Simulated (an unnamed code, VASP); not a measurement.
# Zn4Ge4As5P3 at 3 levels of theory: results, times and hardware

The system is a periodic cell of composition Zn4Ge4As5P3. A run at the HSE06 level (64 atoms, 1×1×1 k mesh) finished in 18 min in VASP, on one NVIDIA H100 GPU and 1 MPI rank on an Intel Xeon Platinum 8481C (Sapphire Rapids).

Cell: 64 atoms, space group P1, edges of 11.128, 11.138 and 11.002 Å, angles of 90°, 21.31 Å³ per atom. Single points with forces and stress, run with VASP 6.6.1. Settings: no spin polarisation.

| Method | Basis | k mesh | Gap (eV) | Pressure (GPa) | Largest force (eV/Å) | Wall time | Hardware | Notes |
| --- | --- | --- | --- | --- | --- | --- | --- | --- |
| PBEsol | PAW (As, Ge_d, P, Zn), 550 eV | 1×1×1 shifted | 1.11 | 0.2 | 0.040 | 20 min | 1 MPI rank, Intel Xeon | symmetry off |
| r²SCAN | PAW (As, Ge_d, P, Zn), 520 eV | 1×1×1 | 1.03 | 1.1 | 0.394 | 30 min | 1 MPI rank, AMD EPYC (Zen 5) |  |
| HSE06 | PAW (As, Ge_d, P, Zn), 520 eV | 1×1×1 | 1.57 | 1.7 | 0.594 | 18 min | 1 × NVIDIA H100 + 1 MPI rank, Intel Xeon Platinum 8481C (Sapphire Rapids) | PRECFOCK = Fast |

No ratio to PBEsol is drawn for r²SCAN or HSE06, since the runs differ in hardware and settings. The times of r²SCAN and HSE06 include a first step with PBE, which took 8.7 min and 2.2 min.

The cell is the same as above. Single points with forces, populations and analysis of states, computed with the unnamed code. Settings: a 1×1×1 k mesh; no spin polarisation. Each run used one NVIDIA GB200 GPU and 8 threads of an Arm Neoverse V2.

| Method | Basis | Gap (eV) | Largest force (eV/Å) |
| --- | --- | --- | --- |
| r²SCAN | PAW, 500 eV | 1.04 | 0.384 |
| HSE06 | PAW, 420 eV | 1.56 | 0.572 |

Each step of the HSE06 (VASP) run was launched with `mpirun -np 1 vasp_gam > vasp.out`.

Times are wall-clock times, each measured once on a shared host, where other jobs can slow it. Other jobs may have used the GPU too. Gaps are read on the k mesh, which can miss the band edges. The results hold for the settings shown, and need not be converged.
